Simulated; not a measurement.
The cost of calculations on C3H4O3Zn

C3H4O3Zn (SMILES [OH][Zn-]1[O]C=CC=[O+]1) has 11 atoms, and is taken here as neutral and with spin multiplicity 1. A run at the CCSD(T)/def2-SVP level (135 basis functions) finished in 28 s, on 4 threads of an Arm Neoverse V1. Every run below took under a minute.

Neighbour distances include: Zn–O 1.79 to 1.95 Å, C–O 1.26 Å, C–C 1.39 Å, O–H 0.96 Å. Single points, computed with an electronic-structure code. Each one ran with 4 threads of an Arm Neoverse V1.

Method      Basis                       Energy (hartree)  Correlation energy (hartree)  HOMO–LUMO gap (eV)  Dipole (D)  Wall time  Notes
BLYP-D4     def2-TZVPP (306 functions)  −2122.02048       –                             3.18                –           4.1 s
revPBE-D4   def2-TZVPP (306 functions)  −2121.79003       –                             3.16                –           3.7 s
B97M-V      def2-TZVPP (306 functions)  −2121.56679       –                             3.71                –           17 s
r²SCAN-D4   def2-TZVPP (306 functions)  −2121.80316       –                             3.55                3.88        9.0 s      also forces
HSE06-D4    def2-TZVPP (306 functions)  −2121.34644       –                             4.63                –           7.5 s
PBE0-D4     def2-TZVPP (306 functions)  −2121.36465       –                             5.41                –           6.5 s
r²SCAN0-D4  def2-TZVPP (306 functions)  −2121.71063       –                             5.66                –           11 s
B2PLYP      def2-TZVPP (306 functions)  −2121.46603       –                             –                   –           12 s       15 frozen orbitals
MP2         def2-TZVPP (306 functions)  −2120.19242       −1.67284                      –                   –           8.5 s      15 frozen orbitals
RPA@PBE     def2-TZVPP (306 functions)  −2120.84283       −2.44089                      –                   –           14 s       15 frozen orbitals
CCSD(T)     def2-SVP (135 functions)    −2119.14762       −1.27985                      –                   –           28 s       15 frozen orbitals

With matching settings and hardware, B2PLYP/def2-TZVPP took about 3.0 times as long as BLYP-D4/def2-TZVPP, MP2/def2-TZVPP about 2.1 times and RPA@PBE/def2-TZVPP about 3.3 times. No ratio to BLYP-D4/def2-TZVPP is drawn for r²SCAN-D4/def2-TZVPP or CCSD(T)/def2-SVP, since the runs differ in settings.

The CCSD(T)/def2-SVP run was launched with:
    dft run in.yaml --threads 4 --pin off --events-out ev --progress --plain --max-ram 11315MiB

Each time is the wall time of a single run on a host shared with other jobs, which makes it rough. The times of the program are those of a development build of December 2026. Unless noted, its times include a search for a lower state from other starts. The results hold for the settings shown, and need not be converged.
